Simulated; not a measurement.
# Timings for CH10BNSi2: MP2 and CCSD(T)

CH10BNSi2 has 15 atoms, and is taken here as neutral and with spin multiplicity 1. A run at the CCSD(T)/def2-SVP level (128 basis functions) took 13 s, on 2 threads of an Intel Xeon Platinum 8375C (Ice Lake).

Neighbour distances include: Si–N 1.72 to 1.78 Å, Si–C 1.87 Å, B–Si 2.03 Å, Si–H 1.49 to 1.58 Å. Single points, computed with an electronic-structure code. Each one ran with 2 threads of an Intel Xeon Platinum 8375C (Ice Lake).

| Method | Basis | Energy (hartree) | Correlation energy (hartree) | Wall time | Notes |
| --- | --- | --- | --- | --- | --- |
| MP2 | def2-TZVPP (317 functions) | −701.54132 | −0.76256 | 9.6 s | 13 frozen orbitals |
| CCSD(T) | def2-SVP (128 functions) | −701.13867 | −0.70943 | 13 s | 13 frozen orbitals |

No cost ratio is given, since the runs differ in settings.

The CCSD(T)/def2-SVP run was launched with `dft run input.yaml --threads 2 --pin off --max-ram 5220MiB --events-out events.jsonl --progress --plain --runs-dir runs`.

Times are wall-clock times, each measured once on a host shared with other jobs, which makes it rough. The program was a development build of December 2026, and later builds may differ in speed. Unless noted, its times include a search for a lower state from other starts. Results belong to these settings; their convergence is not shown here.
